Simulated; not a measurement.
# Timings for C6H16Sn: B97 and MP2

C6H16Sn has 23 atoms, and is taken here with a charge of −1 and with spin multiplicity 2. A run at the MP2/def2-SVP level (190 basis functions) took 27 s, on 4 threads of an AMD EPYC 7R13 (Zen 3). Every run below took under a minute.

Neighbour distances: Sn–C 2.18 Å, C–C 1.53 Å, Sn–H 1.73 Å, C–H 1.10 Å. Single point with forces, run with an electronic-structure code. Settings: def2-SVPD (280 functions); unrestricted; no search from other starts; core potential. B97 took 9.0 s on one NVIDIA H100 GPU and 2 threads of an AMD EPYC 7R13 (Zen 3). Result: energy −452.27823 hartree.

Another geometry was used too. Neighbour distances: Sn–C 2.16 Å, C–C 1.52 Å, Sn–H 1.72 Å, C–H 1.09 Å. Single point, run with an electronic-structure code. Settings: def2-SVP (190 functions); unrestricted; core potential. MP2 (no frozen orbitals) took 27 s on 4 threads of an AMD EPYC 7R13 (Zen 3). Result: energy −450.59011 hartree, correlation energy −1.05849 hartree.

The MP2/def2-SVP run was launched with `dft run in.yaml --threads 4 --pin off --events-out ev --progress --plain --max-ram 66560MiB --backend cpu`.

Times are wall-clock times, each measured once on a host shared with other jobs, which makes it rough. Other jobs may have used the GPU too. The times of the program are those of a development build of December 2026. Unless noted, its times include a search for a lower state from other starts. Results belong to these settings; their convergence is not shown here.
